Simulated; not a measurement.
# C2H7Sb at 3 levels of theory: results, times and hardware

C2H7Sb has 10 atoms, and is taken here with a charge of −1 and with spin multiplicity 2. A run at the PBE0-D4/def2-TZVPD level (193 basis functions) took 9.0 s, on 4 threads of an Arm Neoverse V1, building on an earlier run. Every run below took under a minute.

Neighbour distances: C–Sb 2.18 Å, Sb–H 1.72 Å, C–H 1.10 Å. Single points, computed with an electronic-structure code. Settings: def2-TZVPD (193 functions); unrestricted; no search from other starts; core potential; started from an earlier run. Each run used 4 threads of an Arm Neoverse V1.
- PBE-D4: 7.0 s; energy −320.54548 hartree
- r²SCAN-D4: 17 s; energy −320.70187 hartree
- PBE0-D4: 9.0 s; energy −320.56809 hartree

No ratio to PBE-D4 is drawn for r²SCAN-D4 or PBE0-D4, because of a start from an earlier run. The highest filled level lies above zero in at least one run, where the extra charge is then held only by the finite basis.

The PBE0-D4 run was launched with `dft run in.yaml --threads 4 --pin off --events-out ev --progress --plain --max-ram 3916MiB`.

Each time is the wall time of a single run on a host shared with other jobs, which makes it rough. The times of the program are those of a development build of December 2026. The results hold for the settings shown, and need not be converged.
